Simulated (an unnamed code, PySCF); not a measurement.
What LDA and CCSD(T) cost for BSCl

BSCl (SMILES S=BCl) has 3 atoms, and is taken here as neutral and with spin multiplicity 1. A run at the CCSD(T)/def2-QZVPP level (197 basis functions) needed 23 s in the unnamed code, on one NVIDIA H100 GPU and 2 threads of an AMD EPYC 7R13 (Zen 3).

Neighbour distances: B–Cl 1.68 Å, B–S 1.61 Å. Single points, run with the unnamed code.

Method      Basis                       Energy (hartree)  Correlation energy (hartree)  HOMO–LUMO gap (eV)  Dipole (D)  Wall time  Hardware                                            Notes
LDA         def2-TZVPP (115 functions)  −880.20582        –                             5.19                –           0.76 s     2 threads, AMD EPYC 7R13 (Zen 3)
revPBE-D4   def2-TZVPP (115 functions)  −883.18219        –                             5.28                –           1.2 s      2 threads, AMD EPYC 7R13 (Zen 3)
B97M-V      def2-TZVPP (115 functions)  −883.12999        –                             5.90                –           3.1 s      2 threads, AMD EPYC 7R13 (Zen 3)
r²SCAN-D4   def2-TZVPP (115 functions)  −883.26324        –                             5.76                1.73        3.8 s      2 threads, AMD EPYC 7R13 (Zen 3)                    also forces
HSE06-D4    def2-TZVPP (115 functions)  −882.99469        –                             6.54                –           2.7 s      2 threads, AMD EPYC 7R13 (Zen 3)
PBE0-D4     def2-TZVPP (115 functions)  −883.01125        –                             7.32                –           2.0 s      2 threads, AMD EPYC 7R13 (Zen 3)
r²SCAN0-D4  def2-TZVPP (115 functions)  −883.25122        –                             7.64                –           2.5 s      2 threads, AMD EPYC 7R13 (Zen 3)
PBE-QIDH    def2-TZVPP (115 functions)  −882.83434        –                             –                   –           4.2 s      2 threads, AMD EPYC 7R13 (Zen 3)                    11 frozen orbitals
RPA@PBE     def2-TZVPP (115 functions)  −882.50687        −0.73158                      –                   –           2.3 s      2 threads, AMD EPYC 7R13 (Zen 3)                    11 frozen orbitals
CCSD(T)     def2-TZVPP (115 functions)  −882.30668        −0.49822                      –                   –           10 s       2 threads, AMD EPYC 7R13 (Zen 3)                    11 frozen orbitals
CCSD(T)     def2-QZVPP (197 functions)  −882.36930        −0.53664                      –                   –           23 s       1 × NVIDIA H100 + 2 threads, AMD EPYC 7R13 (Zen 3)  11 frozen orbitals

No ratio to LDA/def2-TZVPP is drawn for the higher levels, because of different hardware or settings or a very short run. A busy host probably lengthened several of these runs.

Neighbour distances: B–Cl 1.68 Å, B–S 1.61 Å. NMR calculations, run with PySCF 2.14.0 (with in-house routines). Settings: pcSseg-2 (122 functions); density fitting. Each run used 1 thread of an Arm Neoverse N1.

Method   HOMO–LUMO gap (eV)
KT3      5.37
ωB97X-D  10.92

With matching settings and hardware, ωB97X-D took about as long as KT3.

The CCSD(T)/def2-QZVPP run was launched with:
    dft run in.yaml --threads 2 --pin off --events-out ev --progress --plain --max-ram 32768MiB --backend cuda --devices 0, --max-vram 18GiB

Times are wall-clock times, each measured once on a host shared with other jobs, which makes it rough. Other jobs may have used the GPU too. The times of the unnamed code are those of a development build of December 2026. Unless noted, its times include a search for a lower state from other starts. Results belong to these settings; their convergence is not shown here.
